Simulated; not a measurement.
# GaAs at 10 levels of theory: results, times and hardware

GaAs has 2 atoms, and is taken here with a charge of −1 and with spin multiplicity 4, which need not be its ground state. A run at the CCSDT(Q)/aug-cc-pVTZ level (118 basis functions) needed 38 s, on one NVIDIA H100 GPU and 2 threads of an AMD EPYC 7R13 (Zen 3). Every run below took under a minute.

Neighbour distances: Ga–As 2.22 Å. Single points, computed with an electronic-structure code. Settings: aug-cc-pVTZ (118 functions); unrestricted.

| Method | Energy (hartree) | Correlation energy (hartree) | Wall time | Hardware | Notes |
| --- | --- | --- | --- | --- | --- |
| PBE | −4160.14441 | – | 6.5 s | 1 × NVIDIA H100 + 2 threads, AMD EPYC 7R13 (Zen 3) |  |
| r²SCAN | −4160.75028 | – | 9.0 s | 1 × NVIDIA H100 + 2 threads, AMD EPYC 7R13 (Zen 3) |  |
| HF | −4157.50529 | – | 46 s | 1 thread, AMD EPYC 7R13 (Zen 3) |  |
| B3LYP | −4160.86128 | – | 6.0 s | 1 × NVIDIA H100 + 2 threads, AMD EPYC 7R13 (Zen 3) |  |
| PBE0 | −4160.24604 | – | 6.0 s | 1 × NVIDIA H100 + 2 threads, AMD EPYC 7R13 (Zen 3) |  |
| ωB97M-V | −4160.53774 | – | 10 s | 1 × NVIDIA H100 + 2 threads, AMD EPYC 7R13 (Zen 3) |  |
| B2PLYP | −4159.94078 | – | 4.7 s | 1 × NVIDIA H100 + 2 threads, AMD EPYC 7R13 (Zen 3) | 28 frozen orbitals |
| RPA@PBE | −4157.78263 | −0.31730 | 7.5 s | 1 × NVIDIA H100 + 2 threads, AMD EPYC 7R13 (Zen 3) | 28 frozen orbitals |
| CCSD(T) | −4157.69719 | −0.19190 | 24 s | 1 × NVIDIA H100 + 2 threads, AMD EPYC 7R13 (Zen 3) | 28 frozen orbitals |
| CCSDT(Q) | −4157.70276 | −0.19747 | 38 s | 1 × NVIDIA H100 + 2 threads, AMD EPYC 7R13 (Zen 3) | 28 frozen orbitals |

No ratio to PBE is drawn for the higher levels, because of searches for a lower state. The highest filled level lies above zero in at least one run, where the extra charge is then held only by the finite basis. CCSDT(Q) lies 5.57 millihartree below CCSD(T). A busy host probably lengthened the run of ωB97M-V.

The CCSDT(Q) run was launched with `dft run in.yaml --threads 2 --pin off --events-out ev --progress --plain --max-ram 16896MiB --backend cuda --devices 0, --max-vram 18GiB`.

Each time is the wall time of a single run on a host shared with other jobs, which makes it rough. Other jobs may have used the GPU too. The program was a development build of December 2026, and later builds may differ in speed. Unless noted, its times include a search for a lower state from other starts. Results belong to these settings; their convergence is not shown here.
